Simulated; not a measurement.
# SiPNH4: results and run times by method

SiPNH4 has 7 atoms, and is taken here with a charge of +1 and with spin multiplicity 2. A run at the r²SCAN-D4/def2-SVP level (70 basis functions) needed 1.6 s, on 1 thread of an Intel Xeon 6975P-C (Granite Rapids). Every run below took under ten seconds.

Neighbour distances: Si–P 2.04 Å, Si–H 1.45 Å, N–H 1.01 Å. No bond of normal length joins NH3 and SiPH, which come within 2.40 Å. Single points, computed with an electronic-structure code. Settings: unrestricted. Each one ran with 1 thread of an Intel Xeon 6975P-C (Granite Rapids).

| Method | Basis | Energy (hartree) | Wall time | Notes |
| --- | --- | --- | --- | --- |
| r²SCAN-D4 | def2-SVP (70 functions) | −687.32500 | 1.6 s | no search from other starts |
| HF | STO-3G (27 functions) | −678.28874 | 0.40 s |  |

No ratio is drawn from the two times, since the runs differ in settings. ⟨S²⟩ of the unrestricted determinant reaches 1.25, against 0.75 for a pure spin state.

The r²SCAN-D4/def2-SVP run was launched with `dft run input.yaml --threads 1 --pin off --max-ram 2610MiB --events-out events.jsonl --progress --plain --runs-dir runs`.

Times are wall-clock times, each measured once on a shared host, where other jobs can slow it. The times of the program are those of a development build of December 2026. Unless noted, its times include a search for a lower state from other starts. Results belong to these settings; their convergence is not shown here.
